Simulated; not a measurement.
# CH7AlN at 2 levels of theory: results, times and hardware

CH7AlN (SMILES [CH3][AlH2-][NH2]) has 10 atoms, and is taken here with a charge of −1 and with spin multiplicity 3, which need not be its ground state. A run at the PBE0/def2-TZVPD level (180 basis functions) needed 12 s, on 2 threads of an Intel Xeon Platinum 8375C (Ice Lake). Every run below took under a minute.

Neighbour distances include: Al–N 1.89 Å, Al–C 2.02 Å, Al–H 1.65 to 1.66 Å, N–H 1.02 Å. Single point, computed with an electronic-structure code. Settings: def2-TZVPD (180 functions); unrestricted. PBE0 took 12 s on 2 threads of an Intel Xeon Platinum 8375C (Ice Lake). Result: energy −339.22472 hartree.

Another geometry was used too. Neighbour distances include: Al–N 1.83 Å, Al–C 2.05 Å, Al–H 1.62 Å, N–H 1.01 Å. Single point, computed with an electronic-structure code. Settings: def2-SVPD (120 functions); unrestricted; no search from other starts. r²SCAN-D4 took 3.3 s on 2 threads of an Intel Xeon Platinum 8375C (Ice Lake). Result: energy −339.18633 hartree.

The highest filled level lies above zero in at least one run, where the extra charge is then held only by the finite basis.

The PBE0/def2-TZVPD run was launched with `dft run input.yaml --threads 2 --pin off --max-ram 4350MiB --events-out events.jsonl --progress --plain --runs-dir runs`.

Each time is the wall time of a single run on a host shared with other jobs, which makes it rough. The times of the program are those of a development build of December 2026. Unless noted, its times include a search for a lower state from other starts. Results belong to these settings; their convergence is not shown here.
